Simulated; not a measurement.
# Timings for CH5AlClNOSi: LDA, CCSD(T) and more

CH5AlClNOSi has 11 atoms, and is taken here as neutral and with spin multiplicity 1. A run at the CCSD(T)/def2-TZVPP level (289 basis functions) finished in 3.5 min, on 4 threads of an AMD EPYC 7B13 (Zen 3). Every run below took under five minutes.

Neighbour distances include: Al–Cl 2.16 Å, Al–O 2.03 Å, Si–N 1.74 Å, C–O 1.19 Å. Single points, computed with an electronic-structure code. Each run used 4 threads of an AMD EPYC 7B13 (Zen 3).

| Method | Basis | Energy (hartree) | Correlation energy (hartree) | HOMO–LUMO gap (eV) | Dipole (D) | Wall time | Notes |
| --- | --- | --- | --- | --- | --- | --- | --- |
| LDA | def2-TZVPP (289 functions) | −1158.35300 | – | 4.43 | – | 1.5 s |  |
| revPBE-D4 | def2-TZVPP (289 functions) | −1163.18997 | – | 4.71 | – | 2.2 s |  |
| B97M-V | def2-TZVPP (289 functions) | −1163.14425 | – | 5.35 | – | 7.5 s |  |
| r²SCAN-D4 | def2-TZVPP (289 functions) | −1163.24863 | – | 5.25 | 5.30 | 4.8 s | also forces |
| CAM-B3LYP-D4 | def2-TZVPP (289 functions) | −1163.38630 | – | 9.38 | – | 4.4 s |  |
| HSE06-D4 | def2-TZVPP (289 functions) | −1162.81172 | – | 6.13 | – | 4.1 s |  |
| PBE0-D4 | def2-TZVPP (289 functions) | −1162.84110 | – | 6.91 | – | 3.8 s |  |
| B2PLYP | def2-TZVPP (289 functions) | −1162.93131 | – | – | – | 6.5 s | 18 frozen orbitals |
| MP2 | def2-QZVPP (531 functions) | −1161.75068 | −1.04404 | – | – | 24 s | 18 frozen orbitals |
| RPA@PBE | def2-TZVPP (289 functions) | −1162.19113 | −1.60289 | – | – | 5.5 s | 18 frozen orbitals |
| CCSD(T) | def2-TZVPP (289 functions) | −1161.72679 | −1.05691 | – | – | 3.5 min | 18 frozen orbitals |

With matching settings and hardware, B2PLYP/def2-TZVPP took about 4.5 times as long as LDA/def2-TZVPP, RPA@PBE/def2-TZVPP about 3.8 times and CCSD(T)/def2-TZVPP about 140 times. No ratio to LDA/def2-TZVPP is drawn for r²SCAN-D4/def2-TZVPP or MP2/def2-QZVPP, since the runs differ in settings.

The CCSD(T)/def2-TZVPP run was launched with `dft run in.yaml --threads 4 --pin off --events-out ev --progress --plain --max-ram 10444MiB`.

Times are wall-clock times, each measured once on a host shared with other jobs, which makes it rough. The program was a development build of December 2026, and later builds may differ in speed. Unless noted, its times include a search for a lower state from other starts. Results belong to these settings; their convergence is not shown here.
